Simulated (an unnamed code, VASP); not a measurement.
LaBi at 6 levels of theory: results, times and hardware

The system is a crystal of composition LaBi. A run at the HSE06 level (2 atoms, 4×4×4 k mesh) needed 24 min in VASP, with 1 MPI rank on an Intel Xeon Platinum 8481C (Sapphire Rapids).

Cell: 2 atoms, space group Pm-3m, edges of 4.049 Å, angles of 90°, 33.18 Å³ per atom. Single points, computed with VASP 6.6.1. Settings: no spin polarisation.

Method  Basis                   k mesh  Gap (eV)  Pressure (GPa)  Wall time  Hardware                                                 Notes
PBE     PAW (Bi_d, La), 500 eV  6×6×6   none      0.0             22 s       1 MPI rank, Intel Xeon Platinum 8481C (Sapphire Rapids)
r²SCAN  PAW (Bi_d, La), 550 eV  4×4×4   none      −0.4            50 s       1 MPI rank, Intel Xeon
HF      PAW (Bi_d, La), 400 eV  4×4×4   none      6.0             11 min     1 MPI rank, Intel Xeon                                   also fields on a grid
HSE06   PAW (Bi_d, La), 400 eV  4×4×4   none      −1.0            24 min     1 MPI rank, Intel Xeon Platinum 8481C (Sapphire Rapids)
PBE0    PAW (Bi_d, La), 400 eV  4×4×4   none      −1.0            24 min     1 MPI rank, Intel Xeon Platinum 8481C (Sapphire Rapids)

No ratio to PBE is drawn for r²SCAN, HSE06 or PBE0, since the runs differ in hardware or settings. The times of r²SCAN, HF, HSE06 and PBE0 include a first step with PBE, which took 13 s, 6.5 s, 19 s and 20 s.

Starting cell: 2 atoms, space group Pm-3m, edges of 4.052 Å, angles of 90°, 33.27 Å³ per atom. Relaxations of cell and atoms, run with the unnamed code. Settings: a 6×6×6 k mesh; no spin polarisation. Hardware for each run: 2 threads of an AMD EPYC (Zen 3).

Method  Basis        Relaxed volume (Å³/atom)  Gap (eV)
PBEsol  PAW, 420 eV  31.56                     none
r²SCAN  PAW, 500 eV  33.18                     none

Starting cell: 2 atoms, space group Pm-3m, edges of 4.049 Å, angles of 90°, 33.18 Å³ per atom. Relaxation of cell and atoms, run with the unnamed code. Settings: plane waves to 420 eV with PAW; a 4×4×4 k mesh; no spin polarisation. HSE06 result: relaxed volume 32.59 Å³/atom, no gap.

Each step of the HSE06 (VASP) run was launched with:
    mpirun -np 1 vasp_std > vasp.out

Each time is the wall time of a single run on a shared host, where other jobs can slow it. The results hold for the settings shown, and need not be converged.
